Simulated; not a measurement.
What r²SCAN and CCSD(T) cost for C4HF4NO

C4HF4NO (SMILES Fc1nc(C(F)(F)F)co1) has 11 atoms, and is taken here as neutral and with spin multiplicity 1. A run at the CCSD(T)/def2-SVP level (145 basis functions) took 2.5 min, on 2 threads of an Intel Xeon at 2.5 GHz (Skylake/Cascade Lake).

Neighbour distances include: C–F 1.31 to 1.36 Å, C–O 1.35 to 1.38 Å, C–N 1.29 to 1.39 Å, C–C 1.37 to 1.50 Å. Single points, run with an electronic-structure code. Each run used 2 threads of an Intel Xeon at 2.5 GHz (Skylake/Cascade Lake).

Method   Basis                       Energy (hartree)  Correlation energy (hartree)  Wall time  Notes
MP2      def2-TZVPP (324 functions)  −681.40663        −2.02510                      41 s       10 frozen orbitals
CCSD(T)  def2-SVP (145 functions)    −680.20462        −1.64910                      2.5 min    10 frozen orbitals

No ratio is drawn from the two times, since the runs differ in settings.

Another geometry was used too. Neighbour distances include: C–F 1.30 to 1.34 Å, C–O 1.33 to 1.35 Å, C–N 1.28 to 1.37 Å, C–C 1.36 to 1.49 Å. Single point, computed with an electronic-structure code. Settings: def2-SVP (145 functions); no search from other starts. r²SCAN-D4 took 6.0 s on 2 threads of an Intel Xeon at 2.5 GHz (Skylake/Cascade Lake). Result: energy −681.52905 hartree, HOMO–LUMO gap 5.47 eV.

The CCSD(T)/def2-SVP run was launched with:
    dft run input.yaml --threads 2 --pin off --max-ram 5220MiB --events-out events.jsonl --progress --plain --runs-dir runs

Each time is the wall time of a single run on a shared host, where other jobs can slow it. The program was a development build of December 2026, and later builds may differ in speed. Unless noted, its times include a search for a lower state from other starts. Results belong to these settings; their convergence is not shown here.
